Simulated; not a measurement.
What r²SCAN and CCSD(T) cost for C4H4FNS

C4H4FNS (SMILES Cc1nscc1F) has 11 atoms, and is taken here as neutral and with spin multiplicity 1. A run at the CCSD(T)/def2-SVP level (122 basis functions) needed 22 s, on 2 threads of an Intel Xeon at 2.7 GHz. Every run below took under a minute.

Neighbour distances include: N–S 1.66 Å, C–S 1.71 Å, C–F 1.33 Å, C–N 1.31 Å. Single points, computed with an electronic-structure code. Each one ran with 2 threads of an Intel Xeon at 2.7 GHz.

Method   Basis                       Energy (hartree)  Correlation energy (hartree)  HOMO–LUMO gap (eV)  Dipole (D)  Wall time  Notes
PBE0     def2-SVPD (182 functions)   −706.78954        –                             6.17                1.07        6.3 s      also forces
MP2      def2-TZVPP (284 functions)  −706.58345        −1.26203                      –                   –           14 s       11 frozen orbitals
CCSD(T)  def2-SVP (122 functions)    −705.89685        −1.08256                      –                   –           22 s       11 frozen orbitals

No ratio to PBE0/def2-SVPD is drawn for MP2/def2-TZVPP or CCSD(T)/def2-SVP, since the runs differ in settings.

Another geometry was used too. Neighbour distances include: N–S 1.63 Å, C–S 1.71 Å, C–F 1.34 Å, C–N 1.31 Å. Single point, computed with an electronic-structure code. Settings: def2-SVP (122 functions); no search from other starts. r²SCAN-D4 took 2.2 s on 2 threads of an Intel Xeon at 2.7 GHz. Result: energy −707.05281 hartree.

The CCSD(T)/def2-SVP run was launched with:
    dft run input.yaml --threads 2 --pin off --max-ram 4350MiB --events-out events.jsonl --progress --plain --runs-dir runs

Times are wall-clock times, each measured once on a host shared with other jobs, which makes it rough. The times of the program are those of a development build of December 2026. Unless noted, its times include a search for a lower state from other starts. The results hold for the settings shown, and need not be converged.
